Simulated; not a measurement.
# How long does CCSD(T) take for ZnB2H2O?

ZnB2H2O (SMILES [BH]1O[BH][Zn]1) has 6 atoms, and is taken here as neutral and with spin multiplicity 1. A run at the CCSD(T)/def2-TZVPP level (185 basis functions) needed 57 s, on 2 threads of an Arm Neoverse V1.

Neighbour distances: Zn–B 2.15 Å, B–O 1.39 Å, B–H 1.20 Å. Single points, computed with an electronic-structure code. Each run used 2 threads of an Arm Neoverse V1.

| Method | Basis | Energy (hartree) | Correlation energy (hartree) | HOMO–LUMO gap (eV) | Dipole (D) | Wall time | Notes |
| --- | --- | --- | --- | --- | --- | --- | --- |
| LDA | def2-TZVPP (185 functions) | −1901.53563 | – | 1.91 | – | 1.4 s |  |
| BLYP-D4 | def2-TZVPP (185 functions) | −1905.59767 | – | 2.15 | – | 2.6 s |  |
| B97M-V | def2-TZVPP (185 functions) | −1905.17378 | – | 2.36 | – | 11 s |  |
| r²SCAN-D4 | def2-TZVPP (185 functions) | −1905.44486 | – | 2.56 | 0.93 | 6.0 s | also forces |
| HSE06-D4 | def2-TZVPP (185 functions) | −1905.12048 | – | 3.12 | – | 3.4 s |  |
| PBE0-D4 | def2-TZVPP (185 functions) | −1905.12908 | – | 3.87 | – | 3.3 s |  |
| ωB97X-V | def2-TZVPP (185 functions) | −1905.31886 | – | 7.82 | – | 9.5 s |  |
| B2PLYP | def2-TZVPP (185 functions) | −1905.15183 | – | – | – | 6.0 s | 12 frozen orbitals |
| MP2 | def2-QZVPP (331 functions) | −1904.24289 | −0.99417 | – | – | 20 s | 12 frozen orbitals |
| RPA@PBE | def2-TZVPP (185 functions) | −1904.46891 | −1.33834 | – | – | 4.9 s | 12 frozen orbitals |
| CCSD(T) | def2-TZVPP (185 functions) | −1904.13883 | −0.93705 | – | – | 57 s | 12 frozen orbitals |

With matching settings and hardware, B2PLYP/def2-TZVPP took about 4.3 times as long as LDA/def2-TZVPP, RPA@PBE/def2-TZVPP about 3.5 times and CCSD(T)/def2-TZVPP about 40 times. No ratio to LDA/def2-TZVPP is drawn for r²SCAN-D4/def2-TZVPP or MP2/def2-QZVPP, since the runs differ in settings.

The CCSD(T)/def2-TZVPP run was launched with `dft run in.yaml --threads 2 --pin off --events-out ev --progress --plain --max-ram 4352MiB`.

Each time is the wall time of a single run on a host shared with other jobs, which makes it rough. The program was a development build of December 2026, and later builds may differ in speed. Unless noted, its times include a search for a lower state from other starts. Results belong to these settings; their convergence is not shown here.
